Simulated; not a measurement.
# CHGeMgS at 2 levels of theory: results, times and hardware

CHGeMgS has 5 atoms, and is taken here with a charge of −1 and with spin multiplicity 1. A run at the r²SCAN-D4/def2-SVPD level (114 basis functions) took 3.3 s, on 2 threads of an Intel Xeon at 2.5 GHz (Skylake/Cascade Lake). Every run below took under ten seconds.

Neighbour distances include: Ge–S 2.24 Å, Mg–Ge 2.68 Å, Ge–C 1.93 Å, C–S 1.84 Å. No bond of normal length joins CGeMgS and H, which come within 2.16 Å. Single points, run with an electronic-structure code. Hardware for each run: 2 threads of an Intel Xeon at 2.5 GHz (Skylake/Cascade Lake).

| Method | Basis | Energy (hartree) | Wall time | Notes |
| --- | --- | --- | --- | --- |
| r²SCAN-D4 | def2-SVPD (114 functions) | −2713.36666 | 3.3 s | no search from other starts |
| HF | STO-3G (42 functions) | −2679.62922 | 0.86 s |  |

No cost ratio is given, since the runs differ in settings.

The r²SCAN-D4/def2-SVPD run was launched with `dft run input.yaml --threads 2 --pin off --max-ram 4350MiB --events-out events.jsonl --progress --plain --runs-dir runs`.

Times are wall-clock times, each measured once on a shared host, where other jobs can slow it. The program was a development build of December 2026, and later builds may differ in speed. Unless noted, its times include a search for a lower state from other starts. The results hold for the settings shown, and need not be converged.
